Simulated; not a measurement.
# Ag2GaSbS: results and run times by method

The system is a crystal of composition Ag2GaSbS. A run at the r²SCAN level (5 atoms, 8×8×6 k mesh) took 48 s, on 1 thread of an Intel Xeon Platinum 8375C (Ice Lake). Every run below took under five minutes.

Cell: 5 atoms, space group P4mm, edges of 4.099, 4.099 and 6.938 Å, angles of 90°, 23.31 Å³ per atom. Single points with forces and stress, computed with an electronic-structure code. Settings: an 8×8×6 k mesh; no spin polarisation. Each run used 1 thread of an Intel Xeon Platinum 8375C (Ice Lake).

| Method | Basis | Gap (eV) | Pressure (GPa) | Largest force (eV/Å) | Wall time | Notes |
| --- | --- | --- | --- | --- | --- | --- |
| PBE | PAW, 420 eV | none | 0.0 | 0.005 | 2.0 min | also bands on a path, DOS, Bader charges and populations |
| r²SCAN | PAW, 500 eV | none | −1.7 | 0.210 | 48 s |  |

No cost ratio is given, since the runs differ in settings.

The r²SCAN run was launched with `dft run input.yaml --threads 1 --pin off --max-ram 2560MiB --backend cpu --events-out ev --progress --plain --runs-dir out`.

Times are wall-clock times, each measured once on a shared host, where other jobs can slow it. The program was a development build of December 2026, and later builds may differ in speed. The results hold for the settings shown, and need not be converged.
